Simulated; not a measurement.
# The cost of calculations on TaN2

TaN2 has 3 atoms, and is taken here as neutral and with spin multiplicity 4, which need not be its ground state. A run at the RPA@PBE/def2-SVP level (60 basis functions) took 14 s, on 1 thread of an AMD EPYC 7R13 (Zen 3). Every run below took under a minute.

Neighbour distances: Ta–N 1.75 Å. Single points, computed with an electronic-structure code. Settings: def2-SVP (60 functions); unrestricted; core potential. Hardware for each run: 1 thread of an AMD EPYC 7R13 (Zen 3).

| Method | Energy (hartree) | Correlation energy (hartree) | Wall time | Notes |
| --- | --- | --- | --- | --- |
| PBE | −166.16605 | – | 11 s |  |
| r²SCAN | −166.21027 | – | 31 s |  |
| HF | −164.99940 | – | 4.8 s |  |
| B3LYP | −166.25169 | – | 4.2 s |  |
| PBE0 | −166.09005 | – | 4.4 s |  |
| ωB97M-V | −166.09245 | – | 20 s |  |
| B2PLYP | −165.94391 | – | 16 s | 6 frozen orbitals |
| RPA@PBE | −165.63734 | −0.72660 | 14 s | 6 frozen orbitals |

No ratio to PBE is drawn for the higher levels, because of searches for a lower state. ⟨S²⟩ of the unrestricted determinant reaches 4.07, against 3.75 for a pure spin state.

The RPA@PBE run was launched with `dft run in.yaml --threads 1 --pin off --events-out ev --progress --plain --max-ram 4096MiB --backend cpu`.

Times are wall-clock times, each measured once on a host shared with other jobs, which makes it rough. The program was a development build of December 2026, and later builds may differ in speed. Unless noted, its times include a search for a lower state from other starts. The results hold for the settings shown, and need not be converged.
